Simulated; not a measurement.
# HgCd2O3: results and run times by method

The system is a crystal of composition HgCd2O3. A run at the r²SCAN level (12 atoms, 12×12×6 k mesh) finished in 5.4 min, on 4 threads of an Intel Xeon Platinum 8488C (Sapphire Rapids). Every run below took under ten minutes.

Cell: 12 atoms, space group C2/c, edges of 8.002, 8.002 and 6.712 Å, angles of 102.1°, 102.1° and 24.3°, 14.40 Å³ per atom. Single points with forces and stress, computed with an electronic-structure code. Settings: no spin polarisation. Hardware for each run: 4 threads of an Intel Xeon Platinum 8488C (Sapphire Rapids).
- PBE (plane waves to 420 eV with PAW; 6×6×4 mesh): 6.7 s; gap 0.31 eV, pressure 0.0 GPa, largest force 0.002 eV/Å
- PBEsol (plane waves to 420 eV with PAW; 12×12×6 mesh; also bands on a path, DOS, populations and fields on a grid): 3.6 min; gap 0.27 eV, pressure −6.1 GPa, largest force 0.178 eV/Å
- r²SCAN (plane waves to 500 eV with PAW; 12×12×6 mesh; also bands on a path, DOS, populations and fields on a grid): 5.4 min; gap 0.48 eV, pressure −4.9 GPa, largest force 0.124 eV/Å

No ratio to PBE is drawn for r²SCAN, since the runs differ in settings.

The r²SCAN run was launched with `dft run input.yaml --threads 4 --pin off --max-ram 8192MiB --backend cpu --events-out ev --progress --plain --runs-dir out`.

Times are wall-clock times, each measured once on a shared host, where other jobs can slow it. The times of the program are those of a development build of December 2026. Gaps are read on the k mesh, which can miss the band edges. The results hold for the settings shown, and need not be converged.
